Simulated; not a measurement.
WNF3: results and run times by method

WNF3 has 5 atoms, and is taken here as neutral and with spin multiplicity 3, which need not be its ground state. A run at the PBE0-D4/def2-TZVP level (164 basis functions) finished in 7.0 s, on 4 threads of an Arm Neoverse V2. Every run below took under a minute.

Neighbour distances: W–F 1.86 Å, W–N 1.65 Å. Single points, run with an electronic-structure code. Settings: def2-TZVP (164 functions); unrestricted; no search from other starts; core potential. Each one ran with 4 threads of an Arm Neoverse V2.

Method     Energy (hartree)  Wall time  Notes
PBE-D4     −421.26514        3.0 s      started from an earlier run
r²SCAN-D4  −421.44690        11 s       started from an earlier run
PBE0-D4    −421.19076        7.0 s

No ratio to PBE-D4 is drawn for r²SCAN-D4 or PBE0-D4, because of different settings or a start from an earlier run.

The PBE0-D4 run was launched with:
    dft run in.yaml --threads 4 --pin off --events-out ev --progress --plain --max-ram 3916MiB

Times are wall-clock times, each measured once on a host shared with other jobs, which makes it rough. The times of the program are those of a development build of December 2026. The results hold for the settings shown, and need not be converged.
